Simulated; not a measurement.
Timings for C6H4N2S: r²SCAN, CCSD(T) and more

C6H4N2S (SMILES N#Cc1ccc(C=N)s1) has 13 atoms, and is taken here as neutral and with spin multiplicity 1. A run at the CCSD(T)/def2-SVP level (150 basis functions) took 43 s, on 4 threads of an Arm Neoverse V2. Every run below took under a minute.

Neighbour distances include: C–S 1.74 Å, C–N 1.18 to 1.29 Å, C–C 1.40 to 1.47 Å, N–H 1.04 Å. Single points, run with an electronic-structure code. Each one ran with 4 threads of an Arm Neoverse V2.

Method   Basis                       Energy (hartree)  Correlation energy (hartree)  Wall time  Notes
MP2      def2-TZVPP (346 functions)  −737.54578        −1.49950                      12 s       13 frozen orbitals
CCSD(T)  def2-SVP (150 functions)    −736.84539        −1.32194                      43 s       13 frozen orbitals

No ratio is drawn from the two times, since the runs differ in settings.

Another geometry was used too. Neighbour distances include: C–S 1.73 Å, C–N 1.15 to 1.26 Å, C–C 1.38 to 1.45 Å, N–H 1.02 Å. Single point, computed with an electronic-structure code. Settings: def2-SVP (150 functions); no search from other starts. r²SCAN-D4 took 2.5 s on 4 threads of an Arm Neoverse V2. Result: energy −738.09843 hartree.

The CCSD(T)/def2-SVP run was launched with:
    dft run input.yaml --threads 4 --pin off --max-ram 7830MiB --events-out events.jsonl --progress --plain --runs-dir runs

Each time is the wall time of a single run on a shared host, where other jobs can slow it. The program was a development build of December 2026, and later builds may differ in speed. Unless noted, its times include a search for a lower state from other starts. The results hold for the settings shown, and need not be converged.
